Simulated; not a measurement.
# B2Si2: results and run times by method

B2Si2 has 4 atoms, and is taken here with a charge of +1 and with spin multiplicity 2. A run at the CCSD(T)/def2-TZVPP level (146 basis functions) took 21 s, on 4 threads of an Arm Neoverse V2, building on an earlier run. Every run below took under a minute.

Neighbour distances: B–Si 1.93 to 1.95 Å, B–B 1.62 Å. Single points, computed with an electronic-structure code. Settings: unrestricted; no search from other starts; started from an earlier run. Each one ran with 4 threads of an Arm Neoverse V2.

| Method | Basis | Energy (hartree) | Correlation energy (hartree) | Wall time | Notes |
| --- | --- | --- | --- | --- | --- |
| PBE-D4 | def2-TZVP (136 functions) | −627.86767 | – | 3.2 s |  |
| r²SCAN-D4 | def2-TZVP (136 functions) | −628.13847 | – | 9.0 s |  |
| PBE0-D4 | def2-TZVP (136 functions) | −627.91196 | – | 4.5 s |  |
| CCSD(T) | def2-TZVPP (146 functions) | −627.18374 | −0.40434 | 21 s | 12 frozen orbitals |

No ratio to PBE-D4/def2-TZVP is drawn for r²SCAN-D4/def2-TZVP, PBE0-D4/def2-TZVP or CCSD(T)/def2-TZVPP, because of different settings or a start from an earlier run. ⟨S²⟩ of the unrestricted determinant reaches 1.31, against 0.75 for a pure spin state. The T1 diagnostic reaches 0.072, so coupled cluster is less dependable here than usual.

The CCSD(T)/def2-TZVPP run was launched with `dft run in.yaml --threads 4 --pin off --events-out ev --progress --plain --max-ram 3916MiB`.

Each time is the wall time of a single run on a shared host, where other jobs can slow it. The times of the program are those of a development build of December 2026. The results hold for the settings shown, and need not be converged.
